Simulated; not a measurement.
# Timings for C6H7BO: HF and r²SCAN

C6H7BO has 15 atoms, and is taken here as neutral and with spin multiplicity 1. A run at the r²SCAN-D4/def2-SVP level (147 basis functions) finished in 3.9 s, on 2 threads of an Arm Neoverse V1. Every run below took under ten seconds.

Neighbour distances include: C–O 1.21 Å, C–C 1.39 to 1.45 Å, B–C 1.67 to 1.81 Å, C–H 1.07 to 1.11 Å. Single points, run with an electronic-structure code. Each one ran with 2 threads of an Arm Neoverse V1.

| Method | Basis | Energy (hartree) | HOMO–LUMO gap (eV) | Wall time | Notes |
| --- | --- | --- | --- | --- | --- |
| r²SCAN-D4 | def2-SVP (147 functions) | −332.42563 | 2.69 | 3.9 s | no search from other starts |
| HF | STO-3G (47 functions) | −326.60969 | – | 0.38 s |  |

No ratio is drawn from the two times, since the runs differ in settings.

The r²SCAN-D4/def2-SVP run was launched with `dft run input.yaml --threads 2 --pin off --max-ram 5220MiB --events-out events.jsonl --progress --plain --runs-dir runs`.

Each time is the wall time of a single run on a host shared with other jobs, which makes it rough. The times of the program are those of a development build of December 2026. Unless noted, its times include a search for a lower state from other starts. The results hold for the settings shown, and need not be converged.
